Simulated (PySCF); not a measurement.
# How long does WP04 take for C8H7ClO?

C8H7ClO (SMILES Cc1ccc(Cl)cc(=O)c1) has 17 atoms, and is taken here as neutral and with spin multiplicity 1. An NMR calculation at the WP04/6-31G* level (158 basis functions) took 46 s in PySCF, on 1 thread of an Arm Neoverse N1.

Neighbour distances: C–Cl 1.74 Å, C–O 1.22 Å, C–C 1.35 to 1.50 Å, C–H 1.08 to 1.09 Å. NMR calculations, computed with PySCF 2.14.0 (with in-house routines). Settings: density fitting. Hardware for each run: 1 thread of an Arm Neoverse N1.

| Method | Basis | Mean C shielding (ppm) | Mean H shielding (ppm) | HOMO–LUMO gap (eV) | Wall time |
| --- | --- | --- | --- | --- | --- |
| OLYP | cc-pVDZ (179 functions) | 67.0 | 27.05 | 2.22 | 79 s |
| WP04 | 6-31G* (158 functions) | 61.4 | 28.03 | 3.74 | 46 s |

No ratio is drawn from the two times, since the runs differ in settings.

Each time is the wall time of a single run on a shared host, where other jobs can slow it. The results hold for the settings shown, and need not be converged.
